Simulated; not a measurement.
# The cost of calculations on CH3ClO3W

CH3ClO3W has 9 atoms, and is taken here as neutral and with spin multiplicity 3, which need not be its ground state. A run at the CCSD(T)/def2-SVP level (121 basis functions) finished in 3.7 min, on 2 threads of an Arm Neoverse V2. Every run below took under five minutes.

Neighbour distances include: W–Cl 2.31 Å, W–O 1.69 to 1.90 Å, C–O 1.31 Å, W–H 1.78 Å. Single points, computed with an electronic-structure code. Settings: unrestricted; core potential. Each one ran with 2 threads of an Arm Neoverse V2.
- MP2 (def2-TZVPP, 264 functions; 9 frozen orbitals): 52 s; energy −791.77394 hartree, correlation energy −1.53429 hartree
- CCSD(T) (def2-SVP, 121 functions; 9 frozen orbitals): 3.7 min; energy −790.93527 hartree, correlation energy −1.22244 hartree

No cost ratio is given, since the runs differ in settings.

The CCSD(T)/def2-SVP run was launched with `dft run input.yaml --threads 2 --pin off --max-ram 5220MiB --events-out events.jsonl --progress --plain --runs-dir runs`.

Times are wall-clock times, each measured once on a host shared with other jobs, which makes it rough. The times of the program are those of a development build of December 2026. Unless noted, its times include a search for a lower state from other starts. Results belong to these settings; their convergence is not shown here.
